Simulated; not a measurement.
# What PBE and CCSD(T) cost for Pt3H3

Pt3H3 has 6 atoms, and is taken here as neutral and with spin multiplicity 2. A run at the CCSD(T)/def2-SVP level (111 basis functions) needed 2.1 min, on 4 threads of an Intel Xeon Platinum 8259CL (Cascade Lake), building on an earlier run. Every run below took under five minutes.

Neighbour distances: Pt–Pt 2.44 to 2.69 Å, Pt–H 1.54 to 1.92 Å. Single points, computed with an electronic-structure code. Settings: unrestricted; no search from other starts; core potential; started from an earlier run. Each one ran with 4 threads of an Intel Xeon Platinum 8259CL (Cascade Lake).
- PBE-D4 (def2-TZVP, 138 functions; also forces): 3.9 s; energy −359.99466 hartree, dipole 1.46 D
- r²SCAN-D4 (def2-TZVP, 138 functions): 15 s; energy −360.00727 hartree
- PBE0-D4 (def2-TZVP, 138 functions): 11 s; energy −359.80664 hartree
- ωB97M-V (def2-TZVP, 138 functions): 37 s; energy −359.51432 hartree
- ωB97X-V (def2-TZVP, 138 functions): 36 s; energy −359.68414 hartree
- CCSD(T) (def2-SVP, 111 functions; no frozen orbitals): 2.1 min; energy −358.03917 hartree, correlation energy −1.13811 hartree

No ratio to PBE-D4/def2-TZVP is drawn for the higher levels, since the runs differ in settings. ⟨S²⟩ of the unrestricted determinant reaches 1.25, against 0.75 for a pure spin state. The T1 diagnostic reaches 0.055, so coupled cluster is less dependable here than usual.

The CCSD(T)/def2-SVP run was launched with `dft run in.yaml --threads 4 --pin off --events-out ev --progress --plain --max-ram 3916MiB`.

Each time is the wall time of a single run on a shared host, where other jobs can slow it. The times of the program are those of a development build of December 2026. The results hold for the settings shown, and need not be converged.
